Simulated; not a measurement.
Timings for CH3AlOS: BLYP, CCSD(T) and more

CH3AlOS (SMILES [AlH2][O]C=S) has 7 atoms, and is taken here as neutral and with spin multiplicity 1. A run at the CCSD(T)/def2-TZVPP level (188 basis functions) took 13 s, on 2 threads of an AMD EPYC 9R45 (Zen 5).

Neighbour distances include: C–S 1.61 Å, Al–O 1.73 Å, C–O 1.32 Å, Al–H 1.57 to 1.58 Å. Single points, run with an electronic-structure code. Each run used 2 threads of an AMD EPYC 9R45 (Zen 5).

Method        Basis                       Energy (hartree)  Correlation energy (hartree)  HOMO–LUMO gap (eV)  Dipole (D)  Wall time  Notes
BLYP-D4       def2-TZVPP (188 functions)  −755.83072        –                             2.43                –           0.80 s
revPBE-D4     def2-TZVPP (188 functions)  −755.69285        –                             2.51                –           0.80 s
B97M-V        def2-TZVPP (188 functions)  −755.66192        –                             2.90                –           2.8 s
r²SCAN-D4     def2-TZVPP (188 functions)  −755.72407        –                             2.92                3.72        1.6 s      also forces
CAM-B3LYP-D4  def2-TZVPP (188 functions)  −755.81346        –                             6.79                –           1.2 s
HSE06-D4      def2-TZVPP (188 functions)  −755.43743        –                             3.73                –           1.1 s
PBE0-D4       def2-TZVPP (188 functions)  −755.45657        –                             4.50                –           1.1 s
PBE-QIDH      def2-TZVPP (188 functions)  −755.26033        –                             –                   –           1.9 s      12 frozen orbitals
MP2           def2-QZVPP (344 functions)  −754.72631        −0.68871                      –                   –           5.5 s      12 frozen orbitals
RPA@PBE       def2-TZVPP (188 functions)  −755.01645        −1.05739                      –                   –           1.6 s      12 frozen orbitals
CCSD(T)       def2-TZVPP (188 functions)  −754.71387        −0.70044                      –                   –           13 s       12 frozen orbitals

With matching settings and hardware, PBE-QIDH/def2-TZVPP took about 0.66 times as long as B97M-V/def2-TZVPP, RPA@PBE/def2-TZVPP about 0.59 times and CCSD(T)/def2-TZVPP about 4.5 times. A ratio under one can come from fewer iterations or a quieter host. No ratio to B97M-V/def2-TZVPP is drawn for MP2/def2-QZVPP, since the runs differ in settings.

The CCSD(T)/def2-TZVPP run was launched with:
    dft run in.yaml --threads 2 --pin off --events-out ev --progress --plain --max-ram 4352MiB

Each time is the wall time of a single run on a shared host, where other jobs can slow it. The times of the program are those of a development build of December 2026. Unless noted, its times include a search for a lower state from other starts. The results hold for the settings shown, and need not be converged.
